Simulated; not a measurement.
# Timings for C4H3NO3: HF and r²SCAN

C4H3NO3 (SMILES N#CC1OCC(=O)O1) has 11 atoms, and is taken here as neutral and with spin multiplicity 1. A run at the r²SCAN-D4/def2-SVP level (127 basis functions) took 2.1 s, on 2 threads of an Intel Xeon at 2.7 GHz.

Neighbour distances: C–O 1.19 to 1.41 Å, C–N 1.14 Å, C–C 1.47 to 1.53 Å, C–H 1.09 to 1.10 Å. Single points, run with an electronic-structure code. Hardware for each run: 2 threads of an Intel Xeon at 2.7 GHz.
- r²SCAN-D4 (def2-SVP, 127 functions; no search from other starts): 2.1 s; energy −434.06005 hartree
- HF (STO-3G, 43 functions): 0.35 s; energy −426.61147 hartree

No cost ratio is given, since the runs differ in settings.

The r²SCAN-D4/def2-SVP run was launched with `dft run input.yaml --threads 2 --pin off --max-ram 4350MiB --events-out events.jsonl --progress --plain --runs-dir runs`.

Each time is the wall time of a single run on a shared host, where other jobs can slow it. The program was a development build of December 2026, and later builds may differ in speed. Unless noted, its times include a search for a lower state from other starts. The results hold for the settings shown, and need not be converged.
